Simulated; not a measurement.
# What PBEsol and HSE06 cost for RbBr

The system is a periodic cell of composition RbBr. A run at the HSE06 level (64 atoms, 1×1×1 k mesh) took 13 min, on 7 threads of an Arm Neoverse V2.

Cell: 64 atoms, space group Fm-3m, edges of 13.700 Å, angles of 90°, 40.18 Å³ per atom. Single points with forces, populations and analysis of states, computed with an electronic-structure code. Settings: no spin polarisation.

| Method | Basis | k mesh | Gap (eV) | Wall time | Hardware | Notes |
| --- | --- | --- | --- | --- | --- | --- |
| PBEsol | PAW, 420 eV | 1×1×1 shifted | 4.66 | 11 s | 1 × NVIDIA GB300 + 8 threads, Arm Neoverse V2 | symmetry off; also stress |
| r²SCAN | PAW, 500 eV | 1×1×1 shifted | 5.40 | 16 s | 1 × NVIDIA GB300 + 8 threads, Arm Neoverse V2 | symmetry off |
| HSE06 | PAW, 420 eV | 1×1×1 | 5.53 | 13 min | 7 threads, Arm Neoverse V2 |  |
| HSE06 | PAW, 420 eV | 1×1×1 shifted | 5.97 | 48 s | 1 × NVIDIA GB300 + 8 threads, Arm Neoverse V2 | symmetry off |

No ratio to PBEsol is drawn for r²SCAN, HSE06 (CPU) or HSE06 (GPU), since the runs differ in hardware or settings. From PBEsol to HSE06 (GPU) the gap goes from 4.66 to 5.97 eV.

The HSE06 (CPU) run was launched with `dft run in.yaml --threads 7 --pin off --max-ram 13300MiB --runs-dir r --events-out ev --progress --plain`.

Each time is the wall time of a single run on a shared host, where other jobs can slow it. Other jobs may have used the GPU too. The program was a development build of December 2026, and later builds may differ in speed. Gaps are read on the k mesh, which can miss the band edges. The results hold for the settings shown, and need not be converged.
